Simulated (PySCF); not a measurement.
# What M06-L and PBE0 cost for C3H4F3N

C3H4F3N (SMILES C[N+]=CC(F)(F)F) has 11 atoms, and is taken here with a charge of +1 and with spin multiplicity 2. A run at the PBE0-D3(BJ)/6-311++G(2d,2p) level (229 basis functions) finished in 25 s in PySCF, on 1 thread of an Arm Neoverse V1.

Neighbour distances: C–F 1.31 to 1.32 Å, C–N 1.23 to 1.39 Å, C–C 1.57 Å, C–H 1.10 to 1.11 Å. Single points, run with PySCF 2.14.0 (with in-house routines). Settings: unrestricted; density fitting. Hardware for each run: 1 thread of an Arm Neoverse V1.
- M06-L (6-31G, 71 functions): 14 s; energy −470.44791 hartree
- PBE0-D3(BJ) (6-311++G(2d,2p), 229 functions): 25 s; energy −470.31611 hartree
- ωB97X-D3(BJ) (def2-TZVP, 241 functions): 33 s; energy −470.92263 hartree

No ratio to M06-L/6-31G is drawn for PBE0-D3(BJ)/6-311++G(2d,2p) or ωB97X-D3(BJ)/def2-TZVP, since the runs differ in settings.

Each time is the wall time of a single run on a shared host, where other jobs can slow it. Results belong to these settings; their convergence is not shown here.
